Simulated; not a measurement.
Timings for FeAs: PBE and r²SCAN

The system is a crystal of composition FeAs. A run at the r²SCAN level (2 atoms, 12×12×12 k mesh) needed 3.6 min, on 2 threads of an Arm Neoverse V2. Every run below took under five minutes.

Cell: 2 atoms, space group F-43m, edges of 3.708 Å, angles of 60°, 18.02 Å³ per atom. Single points with forces, stress and populations, run with an electronic-structure code. Settings: spin-polarised. Each run used 2 threads of an Arm Neoverse V2.

Method  Basis        k mesh    Gap (eV)  Pressure (GPa)  Net moment (μB)  Wall time
PBE     PAW, 420 eV  8×8×8     none      0.0             0.10             3.9 s
r²SCAN  PAW, 500 eV  12×12×12  none      10.2            2.36             3.6 min

No ratio is drawn from the two times, since the runs differ in settings.

The r²SCAN run was launched with:
    dft run input.yaml --threads 2 --pin off --max-ram 2662MiB --backend cpu --events-out ev --progress --plain --runs-dir out

Each time is the wall time of a single run on a host shared with other jobs, which makes it rough. The program was a development build of December 2026, and later builds may differ in speed. With spin, its times can include a search for a lower state. The results hold for the settings shown, and need not be converged.
